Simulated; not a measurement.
# CdS3: results and run times by method

The system is a crystal of composition CdS3. A run at the r²SCAN level (8 atoms, 8×8×4 k mesh) needed 35 s, on 1 thread of an Intel Xeon 6975P-C (Granite Rapids).

Cell: 8 atoms, space group P4/nmm, edges of 4.437, 4.437 and 12.487 Å, angles of 90°, 30.73 Å³ per atom. Single points with forces and stress, run with an electronic-structure code. Settings: no spin polarisation. Each run used 1 thread of an Intel Xeon 6975P-C (Granite Rapids).

| Method | Basis | k mesh | Gap (eV) | Pressure (GPa) | Largest force (eV/Å) | Wall time |
| --- | --- | --- | --- | --- | --- | --- |
| PBE | PAW, 420 eV | 6×6×2 | 0.11 | 0.0 | 0.002 | 7.7 s |
| r²SCAN | PAW, 500 eV | 8×8×4 | 0.09 | −1.1 | 0.464 | 35 s |

No cost ratio is given, since the runs differ in settings.

The r²SCAN run was launched with `dft run input.yaml --threads 1 --pin off --max-ram 2560MiB --backend cpu --events-out ev --progress --plain --runs-dir out`.

Each time is the wall time of a single run on a host shared with other jobs, which makes it rough. The program was a development build of December 2026, and later builds may differ in speed. Gaps are read on the k mesh, which can miss the band edges. The results hold for the settings shown, and need not be converged.
